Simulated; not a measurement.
# TiSiNH7O3 at 3 levels of theory: results, times and hardware

TiSiNH7O3 has 13 atoms, and is taken here with a charge of −1 and with spin multiplicity 2. A run at the PBE0-D4/def2-TZVPD level (311 basis functions) took 9.5 s, on one NVIDIA H100 GPU and 2 threads of an AMD EPYC 7R13 (Zen 3). Every run below took under a minute.

Neighbour distances include: Ti–Si 3.22 Å, Ti–O 1.79 to 1.80 Å, Ti–N 1.90 Å, Si–N 1.74 Å. Single points, computed with an electronic-structure code. Settings: def2-TZVPD (311 functions); unrestricted; no search from other starts. Each run used one NVIDIA H100 GPU and 2 threads of an AMD EPYC 7R13 (Zen 3).

| Method | Energy (hartree) | Wall time | Notes |
| --- | --- | --- | --- |
| PBE-D4 | −1423.29739 | 7.0 s | started from an earlier run |
| r²SCAN-D4 | −1423.76491 | 13 s | started from an earlier run |
| PBE0-D4 | −1423.32002 | 9.5 s |  |

No ratio to PBE-D4 is drawn for r²SCAN-D4 or PBE0-D4, because of different settings or a start from an earlier run. The highest filled level lies above zero in at least one run, where the extra charge is then held only by the finite basis.

The PBE0-D4 run was launched with `dft run in.yaml --threads 2 --pin off --events-out ev --progress --plain --max-ram 32768MiB --backend cuda --devices 0, --max-vram 18GiB`.

Each time is the wall time of a single run on a host shared with other jobs, which makes it rough. Other jobs may have used the GPU too. The times of the program are those of a development build of December 2026. Results belong to these settings; their convergence is not shown here.
